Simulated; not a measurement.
# The cost of calculations on AlGeNH4O

AlGeNH4O has 8 atoms, and is taken here with a charge of −1 and with spin multiplicity 2. A run at the MP2/def2-SVP level (98 basis functions) finished in 4.8 s, on 1 thread of an Arm Neoverse V1.

Neighbour distances include: Al–Ge 2.49 Å, Ge–O 1.88 Å, Ge–N 1.90 Å, Al–O 1.76 Å. Single points, run with an electronic-structure code. Settings: def2-SVP (98 functions); unrestricted. Each run used 1 thread of an Arm Neoverse V1.

| Method | Energy (hartree) | Correlation energy (hartree) | Wall time | Notes |
| --- | --- | --- | --- | --- |
| PBE | −2450.83189 | – | 5.1 s |  |
| HF | −2448.51177 | – | 5.7 s |  |
| B3LYP | −2451.49535 | – | 7.2 s |  |
| MP2 | −2449.16416 | −0.65240 | 4.8 s | 16 frozen orbitals |

No ratio to PBE is drawn for B3LYP or MP2, because of searches for a lower state.

The MP2 run was launched with `dft run molecule.yaml --threads 1 --pin off --max-ram 3480MiB --events-out events.jsonl --progress --plain --runs-dir runs`.

Each time is the wall time of a single run on a host shared with other jobs, which makes it rough. The program was a development build of December 2026, and later builds may differ in speed. Unless noted, its times include a search for a lower state from other starts. The results hold for the settings shown, and need not be converged.
